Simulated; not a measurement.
# InGa2P3: results and run times by method

The system is a crystal of composition InGa2P3. A run at the HSE06 level (6 atoms, 4×4×4 k mesh) took 2.1 min, on 4 threads of an Arm Neoverse V2. Every run below took under five minutes.

Cell: 6 atoms, space group Imm2, edges of 6.859 Å, angles of 146.5°, 60.1° and 131.6°, 21.95 Å³ per atom. Single points with forces, stress and bands on a path, computed with an electronic-structure code. Settings: no spin polarisation. Each run used 4 threads of an Arm Neoverse V2.
- PBE (plane waves to 420 eV with PAW; 8×8×8 mesh; also fields on a grid): 18 s; gap 1.22 eV, pressure 2.2 GPa, largest force 0.026 eV/Å
- r²SCAN (plane waves to 500 eV with PAW; 8×8×8 mesh): 22 s; gap 1.70 eV, pressure 0.0 GPa, largest force 0.003 eV/Å
- HSE06 (plane waves to 420 eV with PAW; 4×4×4 mesh): 2.1 min; gap 2.11 eV, pressure 0.3 GPa, largest force 0.073 eV/Å
- PBE0 (plane waves to 420 eV with PAW; 4×4×4 mesh): 2.1 min; gap 2.76 eV, pressure 0.1 GPa, largest force 0.076 eV/Å

No ratio to PBE is drawn for r²SCAN, HSE06 or PBE0, since the runs differ in settings.

Starting cell: 6 atoms, space group Imm2, edges of 6.924 Å, angles of 146.5°, 60.1° and 131.7°, 22.60 Å³ per atom. Relaxation of cell and atoms, run with an electronic-structure code. Settings: plane waves to 500 eV with PAW; an 8×8×8 k mesh; no spin polarisation. r²SCAN took 77 s on 4 threads of an Arm Neoverse V2. Result: relaxed volume 21.95 Å³/atom, gap 1.70 eV.

The HSE06 run was launched with `dft run input.yaml --threads 4 --pin off --max-ram 6451MiB --backend cpu --events-out ev --progress --plain --runs-dir out`.

Times are wall-clock times, each measured once on a shared host, where other jobs can slow it. The times of the program are those of a development build of December 2026. Gaps are read on the k mesh, which can miss the band edges. The results hold for the settings shown, and need not be converged.
